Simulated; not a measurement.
# What PBEsol and HSE06 cost for Mg31CdO32

The system is a supercell of composition Mg31CdO32 with a charge of +1 per cell. A relaxation of the atoms at the HSE06 level (64 atoms, 1×1×1 shifted k mesh) needed 46 s, on one NVIDIA GB200 GPU and 8 threads of an Arm Neoverse V2. Every run below took under a minute.

Starting cell: 64 atoms, edges of 8.429 Å, angles of 90°, 9.36 Å³ per atom. Relaxation of the atoms, computed with an electronic-structure code. Further output: populations and analysis of states. Settings: plane waves to 420 eV with PAW; a 1×1×1 shifted k mesh; spin-polarised; symmetry off. HSE06 took 46 s on one NVIDIA GB200 GPU and 8 threads of an Arm Neoverse V2. Result: gap 0.77 eV, net moment 1.00 μB.

At one k point in this cell, the results of HSE06 may be off.

Starting cell: 64 atoms, edges of 8.429 Å, angles of 90°, 9.36 Å³ per atom. Its atoms' positions may differ from those above. Relaxation of the atoms, run with an electronic-structure code. Further output: populations. Settings: plane waves to 420 eV with PAW; a 1×1×1 shifted k mesh; spin-polarised; symmetry off. PBEsol took 56 s on 7 threads of an Arm Neoverse V2. Result: no gap, net moment 1.00 μB.

The HSE06 run was launched with `dft run in.yaml --threads 8 --pin off --max-ram 118750MiB --runs-dir r --events-out ev --progress --plain --backend cuda --devices 0, --max-vram 170GiB`.

Times are wall-clock times, each measured once on a host shared with other jobs, which makes it rough. Other jobs may have used the GPU too. The program was a development build of December 2026, and later builds may differ in speed. With spin, its times can include a search for a lower state. Gaps lie between the cell's highest filled and lowest empty level on the k mesh. The 1×1×1 mesh is coarse, and a denser one would cost more. Results belong to these settings; their convergence is not shown here.
